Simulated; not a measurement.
# How long does r²SCAN take for Sn2GeN2?

The system is a crystal of composition Sn2GeN2. A run at the r²SCAN level (10 atoms, 6×6×6 k mesh) needed 85 s, on 1 thread of an Intel Xeon Platinum 8259CL (Cascade Lake). Every run below took under ten minutes.

Starting cell: 10 atoms, space group P31m, edges of 5.823, 5.823 and 7.016 Å, angles of 90°, 90° and 120°, 20.60 Å³ per atom. Relaxation of cell and atoms, run with an electronic-structure code. Settings: plane waves to 420 eV with PAW; a 6×6×6 k mesh; no spin polarisation. PBE took 9.1 min on 1 thread of an Intel Xeon Platinum 8259CL (Cascade Lake). Result: relaxed volume 20.78 Å³/atom, no gap.

Another cell: 10 atoms, space group P31m, edges of 5.753, 5.753 and 7.249 Å, angles of 90°, 90° and 120°, 20.78 Å³ per atom. Single point with forces and stress, computed with an electronic-structure code. Settings: plane waves to 500 eV with PAW; a 6×6×6 k mesh; no spin polarisation. r²SCAN took 85 s on 1 thread of an Intel Xeon Platinum 8259CL (Cascade Lake). Result: no gap, pressure −2.6 GPa, largest force 0.501 eV/Å.

The forces show that the atoms are well away from equilibrium.

The r²SCAN run was launched with `dft run input.yaml --threads 1 --pin off --max-ram 2560MiB --backend cpu --events-out ev --progress --plain --runs-dir out`.

Each time is the wall time of a single run on a shared host, where other jobs can slow it. The times of the program are those of a development build of December 2026. The results hold for the settings shown, and need not be converged.
